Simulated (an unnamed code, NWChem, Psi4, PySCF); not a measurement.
# How long does CCSDT(Q) take for S2?

S2 has 2 atoms, and is taken here as neutral and with spin multiplicity 3, which need not be its ground state. A run at the CCSDT(Q)/cc-pV(Q+d)Z level (128 basis functions) took 62 s in the unnamed code, on one NVIDIA H100 GPU and 2 threads of an AMD EPYC 7R13 (Zen 3). Every run below took under five minutes.

Neighbour distances: S–S 1.92 Å. Single points, run with the unnamed code. Settings: unrestricted.

| Method | Basis | Energy (hartree) | Correlation energy (hartree) | Wall time | Hardware | Notes |
| --- | --- | --- | --- | --- | --- | --- |
| PBE | cc-pV(Q+d)Z (128 functions) | −796.07912 | – | 9.0 s | 1 × NVIDIA H100 + 2 threads, AMD EPYC 7R13 (Zen 3) |  |
| r²SCAN | cc-pV(Q+d)Z (128 functions) | −796.36441 | – | 13 s | 1 × NVIDIA H100 + 2 threads, AMD EPYC 7R13 (Zen 3) |  |
| HF | cc-pV(Q+d)Z (128 functions) | −795.10623 | – | 4.8 s | 1 thread, AMD EPYC 7R13 (Zen 3) |  |
| B3LYP | cc-pV(Q+d)Z (128 functions) | −796.44910 | – | 11 s | 1 × NVIDIA H100 + 2 threads, AMD EPYC 7R13 (Zen 3) |  |
| HSE06 | cc-pV(Q+d)Z (128 functions) | −796.12270 | – | 8.0 s | 1 × NVIDIA H100 + 2 threads, AMD EPYC 7R13 (Zen 3) |  |
| PBE0 | cc-pV(Q+d)Z (128 functions) | −796.13700 | – | 12 s | 1 × NVIDIA H100 + 2 threads, AMD EPYC 7R13 (Zen 3) |  |
| B2PLYP | cc-pV(Q+d)Z (128 functions) | −796.17342 | – | 12 s | 1 × NVIDIA H100 + 2 threads, AMD EPYC 7R13 (Zen 3) | 10 frozen orbitals |
| RPA@PBE | cc-pV(Q+d)Z (128 functions) | −795.67924 | −0.59757 | 14 s | 1 × NVIDIA H100 + 2 threads, AMD EPYC 7R13 (Zen 3) | 10 frozen orbitals |
| CCSD(T) | cc-pV(Q+d)Z (128 functions) | −795.49444 | −0.38820 | 16 s | 1 × NVIDIA H100 + 2 threads, AMD EPYC 7R13 (Zen 3) | 10 frozen orbitals |
| CCSDT(Q) | cc-pV(Q+d)Z (128 functions) | −795.49736 | −0.39111 | 62 s | 1 × NVIDIA H100 + 2 threads, AMD EPYC 7R13 (Zen 3) | 10 frozen orbitals |
| CCSDTQ | 6-31G* (38 functions) | −795.27594 | −0.26055 | 44 s | 1 × NVIDIA H100 + 2 threads, AMD EPYC 7R13 (Zen 3) | 10 frozen orbitals |

No ratio to PBE/cc-pV(Q+d)Z is drawn for the higher levels, because of different settings or searches for a lower state. CCSDT(Q)/cc-pV(Q+d)Z lies 2.92 millihartree below CCSD(T)/cc-pV(Q+d)Z. A busy host probably lengthened several of these runs.

Another geometry was used too. Neighbour distances: S–S 1.89 Å. Single points, run with Psi4 1.11. Settings: cc-pVTZ (68 functions); unrestricted.

| Method | Energy (hartree) | Correlation energy (hartree) | Hardware | Notes |
| --- | --- | --- | --- | --- |
| PBE | −796.06757 | – | 1 thread, AMD EPYC 7R43 (Zen 3) | also forces |
| r²SCAN | −796.35249 | – | 1 thread, AMD EPYC 7R43 (Zen 3) |  |
| HF | −795.09666 | – | 1 thread, AMD EPYC 7R43 (Zen 3) | also forces |
| HSE06 | −796.16171 | – | 1 thread, Intel Xeon Platinum 8175M (Skylake) |  |
| B2PLYP | −796.15365 | – | 1 thread, Intel Xeon Platinum 8175M (Skylake) | 10 frozen orbitals; density fitting for correlation |
| MP2 | −795.40877 | −0.31211 | 1 thread, AMD EPYC 7R43 (Zen 3) | 10 frozen orbitals |
| MP3 | −795.43568 | −0.33901 | 1 thread, Intel Xeon Platinum 8175M (Skylake) | 10 frozen orbitals |
| CCSD(T) | −795.45481 | −0.35815 | 1 thread, AMD EPYC 7R43 (Zen 3) | 10 frozen orbitals |

MP2 gives 87 % of the correlation energy of CCSD(T).

The geometry is the same as just above. Single points, run with PySCF 2.14.0. Settings: cc-pVTZ (68 functions); unrestricted. Each run used 1 thread of an Arm Neoverse V1.

| Method | Energy (hartree) | Correlation energy (hartree) | Notes |
| --- | --- | --- | --- |
| PBE | −796.06757 | – |  |
| r²SCAN | −796.35245 | – |  |
| B3LYP | −796.43785 | – |  |
| B2PLYP | −796.15362 | – | 10 frozen orbitals |
| CCSD(T) | −795.45481 | −0.35815 | 10 frozen orbitals |

The geometry is the same as just above. Single points, run with NWChem 7.3.0. Settings: cc-pVTZ (68 functions); unrestricted. Each run used 1 thread of an Intel Xeon 6975P-C (Granite Rapids).

| Method | Energy (hartree) | Correlation energy (hartree) | Notes |
| --- | --- | --- | --- |
| PBE | −796.06757 | – | also forces |
| r²SCAN | −796.35246 | – | also forces |
| HF | −795.09666 | – | also forces |
| B3LYP | −796.43785 | – | also forces |
| B2PLYP | −796.15362 | – | 10 frozen orbitals |
| MP2 | −795.40877 | −0.31211 | 10 frozen orbitals; also forces |
| MP3 | −795.43568 | −0.33901 | 10 frozen orbitals |
| CCSD(T) | −795.45481 | −0.35815 | 10 frozen orbitals |

MP2 gives 87 % of the correlation energy of CCSD(T).

The CCSDT(Q)/cc-pV(Q+d)Z run was launched with `dft run in.yaml --threads 2 --pin off --events-out ev --progress --plain --max-ram 49920MiB --backend cuda --devices 0, --max-vram 37GiB`.

Each time is the wall time of a single run on a host shared with other jobs, which makes it rough. Other jobs may have used the GPU too. The times of the unnamed code are those of a development build of December 2026. Unless noted, its times include a search for a lower state from other starts. Results belong to these settings; their convergence is not shown here.
